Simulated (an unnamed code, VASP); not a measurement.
# Ga4AsP3: results and run times by method

The system is a crystal of composition Ga4AsP3. A run at the HSE06 level (8 atoms, 4×2×2 k mesh) needed 57 s in the unnamed code, on 4 threads of an Intel Xeon Platinum 8488C (Sapphire Rapids).

Cell: 8 atoms, space group Amm2, edges of 3.894, 6.739 and 6.739 Å, angles of 70.6°, 90° and 90°, 20.85 Å³ per atom. Single points with forces, stress and bands on a path, run with the unnamed code. Settings: no spin polarisation. Each one ran with 4 threads of an Intel Xeon Platinum 8488C (Sapphire Rapids).

| Method | Basis | k mesh | Gap (eV) | Pressure (GPa) | Largest force (eV/Å) | Wall time | Notes |
| --- | --- | --- | --- | --- | --- | --- | --- |
| PBE | PAW, 420 eV | 6×4×4 | 1.32 | 2.6 | 0.056 | 10 s |  |
| r²SCAN | PAW, 500 eV | 6×4×4 | 1.67 | 0.0 | 0.001 | 9.1 s | also fields on a grid |
| HSE06 | PAW, 420 eV | 4×2×2 | 2.04 | 0.7 | 0.055 | 57 s |  |
| PBE0 | PAW, 420 eV | 4×2×2 | 2.71 | 0.4 | 0.053 | 57 s |  |

No ratio to PBE is drawn for r²SCAN, HSE06 or PBE0, since the runs differ in settings.

The cell is the same as above. Single points with forces and stress, computed with VASP 6.6.1. Settings: plane waves to 520 eV with PAW (As, Ga_d, P); no spin polarisation.

| Method | k mesh | Gap (eV) | Pressure (GPa) | Largest force (eV/Å) | Notes |
| --- | --- | --- | --- | --- | --- |
| PBE | 6×4×4 | 1.31 | 2.6 | 0.076 |  |
| r²SCAN | 6×4×4 | 1.67 | 0.0 | 0.012 |  |
| PBE0 | 4×2×2 | 2.76 | 0.2 | 0.052 | PRECFOCK = Fast |

The gap is 0.36 eV wider with r²SCAN than with PBE.

Starting cell: 8 atoms, space group Amm2, edges of 3.937, 6.812 and 6.812 Å, angles of 70.6°, 90° and 90°, 21.54 Å³ per atom. Relaxation of cell and atoms, run with the unnamed code. Further output: fields on a grid. Settings: plane waves to 500 eV with PAW; a 6×4×4 k mesh; no spin polarisation. r²SCAN took 34 s on 4 threads of an Intel Xeon Platinum 8488C (Sapphire Rapids). Result: relaxed volume 20.85 Å³/atom, gap 1.67 eV.

The HSE06 run was launched with `dft run input.yaml --threads 4 --pin off --max-ram 6451MiB --backend cpu --events-out ev --progress --plain --runs-dir out`.

Each time is the wall time of a single run on a shared host, where other jobs can slow it. The unnamed code was a development build of December 2026, and later builds may differ in speed. Gaps are read on the k mesh, which can miss the band edges. The results hold for the settings shown, and need not be converged.
